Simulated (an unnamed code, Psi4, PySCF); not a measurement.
# GeHOF3 at 15 levels of theory: results, times and hardware

GeHOF3 (SMILES [OH][Ge]([F])([F])[F]) has 6 atoms, and is taken here as neutral and with spin multiplicity 1. A run at the CCSD(T)/def2-TZVPP level (186 basis functions) needed 81 s in the unnamed code, on 4 threads of an Arm Neoverse V1.

Neighbour distances: Ge–F 1.69 to 1.70 Å, Ge–O 1.73 Å, O–H 0.96 Å. Single points, run with the unnamed code. Hardware for each run: 4 threads of an Arm Neoverse V1.

| Method | Basis | Energy (hartree) | Correlation energy (hartree) | HOMO–LUMO gap (eV) | Dipole (D) | Wall time | Notes |
| --- | --- | --- | --- | --- | --- | --- | --- |
| LDA | def2-TZVPP (186 functions) | −2447.09214 | – | 6.32 | – | 0.75 s |  |
| BLYP-D4 | def2-TZVPP (186 functions) | −2452.71365 | – | 6.34 | – | 1.4 s |  |
| B97M-V | def2-TZVPP (186 functions) | −2452.16041 | – | 7.31 | – | 4.7 s |  |
| r²SCAN-D4 | def2-TZVPP (186 functions) | −2452.51874 | – | 7.32 | 2.21 | 2.9 s | also forces |
| HSE06-D4 | def2-TZVPP (186 functions) | −2452.04193 | – | 8.66 | – | 1.9 s |  |
| PBE0-D4 | def2-TZVPP (186 functions) | −2452.05611 | – | 9.45 | – | 1.8 s |  |
| ωB97X-V | def2-TZVPP (186 functions) | −2452.36372 | – | 14.27 | – | 4.6 s |  |
| PBE-QIDH | def2-TZVPP (186 functions) | −2451.69096 | – | – | – | 3.2 s | 13 frozen orbitals |
| MP2 | def2-QZVPP (347 functions) | −2451.10763 | −1.58622 | – | – | 10 s | 13 frozen orbitals |
| RPA@PBE | def2-TZVPP (186 functions) | −2451.19217 | −1.81752 | – | – | 2.8 s | 13 frozen orbitals |
| CCSD(T) | def2-TZVPP (186 functions) | −2450.72363 | −1.26332 | – | – | 81 s | 13 frozen orbitals |

On like hardware and at like settings, PBE-QIDH/def2-TZVPP took about 2.3 times as long as BLYP-D4/def2-TZVPP, RPA@PBE/def2-TZVPP about 2.0 times and CCSD(T)/def2-TZVPP about 58 times. No ratio to BLYP-D4/def2-TZVPP is drawn for r²SCAN-D4/def2-TZVPP or MP2/def2-QZVPP, since the runs differ in settings.

Neighbour distances: Ge–F 1.69 to 1.70 Å, Ge–O 1.73 Å, O–H 0.96 Å. Single points, computed with PySCF 2.14.0. Settings: def2-TZVPP (186 functions). Each one ran with 1 thread of an Arm Neoverse V2.

| Method | Energy (hartree) | Correlation energy (hartree) | HOMO–LUMO gap (eV) | Dipole (D) | Notes |
| --- | --- | --- | --- | --- | --- |
| PBE-D4 | −2452.00779 | – | 6.44 | 2.17 |  |
| r²SCAN-D4 | −2452.51874 | – | 7.32 | 2.21 |  |
| B3LYP-D4 | −2452.72758 | – | 8.72 | 2.24 |  |
| B2PLYP | −2452.11751 | – | – | – | 13 frozen orbitals |
| MP2 | −2450.69232 | −1.23201 | – | – | 13 frozen orbitals |

No ratio to PBE-D4 is drawn for the higher levels, since the runs differ in settings.

Neighbour distances: Ge–F 1.69 to 1.70 Å, Ge–O 1.73 Å, O–H 0.96 Å. Single points, computed with Psi4 1.11. Settings: density fitting. Each one ran with 2 threads of an Intel Xeon at 2.5 GHz (Skylake/Cascade Lake).

| Method | Basis | Energy (hartree) | Correlation energy (hartree) | HOMO–LUMO gap (eV) | Dipole (D) | Notes |
| --- | --- | --- | --- | --- | --- | --- |
| PBE-D4 | def2-TZVPP (186 functions) | −2452.00786 | – | 6.44 | 2.15 |  |
| r²SCAN-D4 | def2-TZVPP (186 functions) | −2452.51864 | – | 7.32 | 2.20 |  |
| ωB97M-V | def2-TZVPP (186 functions) | −2452.47923 | – | 13.96 | 2.21 |  |
| MP2 | def2-QZVPP (347 functions) | −2451.10712 | −1.58584 | – | – | 13 frozen orbitals; density fitting for correlation |
| CCSD(T) | def2-TZVPP (186 functions) | −2450.72434 | −1.26412 | – | – | 13 frozen orbitals; density fitting for correlation |

No ratio to PBE-D4/def2-TZVPP is drawn for the higher levels, since the runs differ in settings.

The CCSD(T)/def2-TZVPP (unnamed code) run was launched with `dft run in.yaml --threads 4 --pin off --events-out ev --progress --plain --max-ram 10444MiB`.

Each time is the wall time of a single run on a host shared with other jobs, which makes it rough. The times of the unnamed code are those of a development build of December 2026. Unless noted, its times include a search for a lower state from other starts. The results hold for the settings shown, and need not be converged.
